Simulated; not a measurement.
# C2H3ClO at 11 levels of theory: results, times and hardware

C2H3ClO (SMILES CCl.[C-]#[O+]) has 7 atoms, and is taken here as neutral and with spin multiplicity 1. A run at the CCSD(T)/def2-TZVPPD level (216 basis functions) needed 53 s, on 4 threads of an Arm Neoverse V1. Every run below took under a minute.

Neighbour distances: C–Cl 1.77 Å, C–O 1.12 Å, C–H 1.09 Å. No bond of normal length joins CO and CH3Cl, which come within 2.73 Å. Single points, run with an electronic-structure code. Hardware for each run: 4 threads of an Arm Neoverse V1.

| Method | Basis | Energy (hartree) | Correlation energy (hartree) | HOMO–LUMO gap (eV) | Wall time | Notes |
| --- | --- | --- | --- | --- | --- | --- |
| BLYP-D4 | def2-TZVPPD (216 functions) | −613.46825 | – | – | 1.6 s |  |
| PBE-D4 | def2-TZVPPD (216 functions) | −613.13088 | – | – | 1.3 s |  |
| B97M-V | def2-TZVPPD (216 functions) | −613.36054 | – | – | 6.0 s |  |
| r²SCAN-D4 | def2-TZVPPD (216 functions) | −613.38173 | – | – | 2.6 s |  |
| HF | STO-3G (27 functions) | −604.94718 | – | – | 0.10 s |  |
| B3LYP-D4 | def2-TZVPPD (216 functions) | −613.52812 | – | – | 2.0 s |  |
| PBE0-D4 | def2-TZVPPD (216 functions) | −613.17212 | – | 7.95 | 1.9 s |  |
| ωB97M-V | def2-TZVPPD (216 functions) | −613.42797 | – | – | 4.6 s |  |
| B2PLYP | def2-TZVPPD (216 functions) | −613.26005 | – | – | 3.5 s | 8 frozen orbitals |
| MP2 | def2-QZVPPD (370 functions) | −612.73241 | −0.78565 | – | 10 s | 8 frozen orbitals |
| CCSD(T) | def2-TZVPPD (216 functions) | −612.72594 | −0.79811 | – | 53 s | 8 frozen orbitals |

On like hardware and at like settings, ωB97M-V/def2-TZVPPD took about 3.5 times as long as PBE-D4/def2-TZVPPD, B2PLYP/def2-TZVPPD about 2.7 times and CCSD(T)/def2-TZVPPD about 41 times. No ratio to PBE-D4/def2-TZVPPD is drawn for MP2/def2-QZVPPD, since the runs differ in settings.

The CCSD(T)/def2-TZVPPD run was launched with `dft run in.yaml --threads 4 --pin off --events-out ev --progress --plain --max-ram 9574MiB`.

Times are wall-clock times, each measured once on a host shared with other jobs, which makes it rough. The program was a development build of December 2026, and later builds may differ in speed. Unless noted, its times include a search for a lower state from other starts. The results hold for the settings shown, and need not be converged.
